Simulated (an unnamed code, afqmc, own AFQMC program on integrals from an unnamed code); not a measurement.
# PtN2 at 10 levels of theory: results, times and hardware

PtN2 has 3 atoms, and is taken here as neutral and with spin multiplicity 1. A run at the CCSD(T)/def2-QZVPP level (202 basis functions) took 19 s in the unnamed code, on one NVIDIA H100 GPU and 1 thread of an AMD EPYC 7R13 (Zen 3).

Neighbour distances: Pt–N 2.09 Å, N–N 1.10 Å. Single points, run with the unnamed code. Settings: core potential.

| Method | Basis | Energy (hartree) | Correlation energy (hartree) | Wall time | Hardware | Notes |
| --- | --- | --- | --- | --- | --- | --- |
| PBE | def2-TZVP (102 functions) | −228.79986 | – | 11 s | 1 thread, AMD EPYC 7R13 (Zen 3) | unrestricted |
| r²SCAN | def2-TZVP (102 functions) | −228.85671 | – | 42 s | 1 thread, AMD EPYC 7R13 (Zen 3) | unrestricted |
| HF | def2-SVP (60 functions) | −227.22387 | – | 15 s | 1 × NVIDIA H100 + 1 thread, AMD EPYC 7R13 (Zen 3) | unrestricted |
| B3LYP | def2-TZVP (102 functions) | −228.91404 | – | 7.5 s | 1 thread, AMD EPYC 7R13 (Zen 3) | unrestricted |
| PBE0 | def2-TZVP (102 functions) | −228.73353 | – | 7.0 s | 1 thread, AMD EPYC 7R13 (Zen 3) | unrestricted |
| ωB97M-V | def2-TZVP (102 functions) | −228.75409 | – | 30 s | 1 thread, AMD EPYC 7R13 (Zen 3) | unrestricted |
| B2PLYP | def2-TZVP (102 functions) | −228.56522 | – | 16 s | 1 thread, AMD EPYC 7R13 (Zen 3) | 6 frozen orbitals; unrestricted |
| CCSD(T) | def2-TZVPP (118 functions) | −228.10667 | −0.74536 | 16 s | 1 × NVIDIA H100 + 1 thread, AMD EPYC 7R13 (Zen 3) | 6 frozen orbitals |
| CCSD(T) | def2-QZVPP (202 functions) | −228.15706 | −0.79067 | 19 s | 1 × NVIDIA H100 + 1 thread, AMD EPYC 7R13 (Zen 3) | 6 frozen orbitals |
| CCSDT(Q) | def2-SVP (60 functions) | −227.79811 | −0.57423 | 50 s | 1 × NVIDIA H100 + 1 thread, AMD EPYC 7R13 (Zen 3) | 6 frozen orbitals; unrestricted |

No ratio to PBE/def2-TZVP is drawn for the higher levels, because of different hardware or settings or searches for a lower state. ⟨S²⟩ of the unrestricted determinant reaches 0.57, against 0.00 for a pure spin state. The T1 diagnostic reaches 0.078, so coupled cluster is less dependable here than usual.

The geometry is the same as above. Single point, computed with afqmc (an in-house AFQMC program). Settings: def2-SVP (60 functions); unrestricted; 20 correlated electrons; integrals made beforehand. AFQMC/CISD (phaseless, with the CISD trial state; statistical error 0.56 millihartree) result: energy −227.79730 hartree.

The CCSD(T)/def2-QZVPP run was launched with `dft run in.yaml --threads 1 --pin off --events-out ev --progress --plain --max-ram 16896MiB --backend cuda --devices 0, --max-vram 18GiB`.

Times are wall-clock times, each measured once on a host shared with other jobs, which makes it rough. Other jobs may have used the GPU too. The unnamed code was a development build of December 2026, and later builds may differ in speed. Unless noted, its times include a search for a lower state from other starts. Results belong to these settings; their convergence is not shown here.
